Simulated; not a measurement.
What MP2 and CCSD(T) cost for BGeSi2NH10

BGeSi2NH10 has 15 atoms, and is taken here as neutral and with spin multiplicity 1. A run at the CCSD(T)/def2-SVP level (146 basis functions) took 58 s, on 2 threads of an Intel Xeon at 2.5 GHz (Skylake/Cascade Lake). Every run below took under a minute.

Neighbour distances include: Ge–Si 2.87 Å, B–Ge 2.14 Å, Si–N 1.71 to 1.76 Å, B–Si 1.90 Å. Single points, run with an electronic-structure code. Each run used 2 threads of an Intel Xeon at 2.5 GHz (Skylake/Cascade Lake).

Method   Basis                       Energy (hartree)  Correlation energy (hartree)  Wall time  Notes
MP2      def2-TZVPP (334 functions)  −2739.09501       −0.85204                      34 s       21 frozen orbitals
CCSD(T)  def2-SVP (146 functions)    −2738.47622       −0.80110                      58 s       21 frozen orbitals

No cost ratio is given, since the runs differ in settings.

The CCSD(T)/def2-SVP run was launched with:
    dft run input.yaml --threads 2 --pin off --max-ram 5220MiB --events-out events.jsonl --progress --plain --runs-dir runs

Each time is the wall time of a single run on a host shared with other jobs, which makes it rough. The times of the program are those of a development build of December 2026. Unless noted, its times include a search for a lower state from other starts. The results hold for the settings shown, and need not be converged.
